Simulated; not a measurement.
# What PBE and B3LYP cost for C2H5BN

C2H5BN (SMILES B=C[N-]C) has 9 atoms, and is taken here with a charge of −1 and with spin multiplicity 1. A run at the B3LYP-D4/def2-TZVPPD level (233 basis functions) finished in 4.3 s, on 2 threads of an Arm Neoverse V1.

Neighbour distances: C–N 1.31 to 1.44 Å, B–C 1.49 Å, C–H 1.10 to 1.12 Å, B–H 1.21 Å. Single points, computed with an electronic-structure code. Settings: def2-TZVPPD (233 functions). Each run used 2 threads of an Arm Neoverse V1.

| Method | Energy (hartree) | HOMO–LUMO gap (eV) | Wall time |
| --- | --- | --- | --- |
| PBE-D4 | −158.58255 | – | 3.2 s |
| r²SCAN-D4 | −158.69131 | – | 5.5 s |
| B3LYP-D4 | −158.81342 | – | 4.3 s |
| PBE0-D4 | −158.59205 | 2.99 | 3.5 s |
| ωB97M-V | −158.70978 | – | 14 s |

With matching settings and hardware, r²SCAN-D4 took about 1.7 times as long as PBE-D4, and ωB97M-V about 4.4 times. The highest filled level lies above zero in at least one run, where the extra charge is then held only by the finite basis.

The B3LYP-D4 run was launched with `dft run in.yaml --threads 2 --pin off --events-out ev --progress --plain --max-ram 4352MiB`.

Each time is the wall time of a single run on a shared host, where other jobs can slow it. The program was a development build of December 2026, and later builds may differ in speed. Unless noted, its times include a search for a lower state from other starts. Results belong to these settings; their convergence is not shown here.
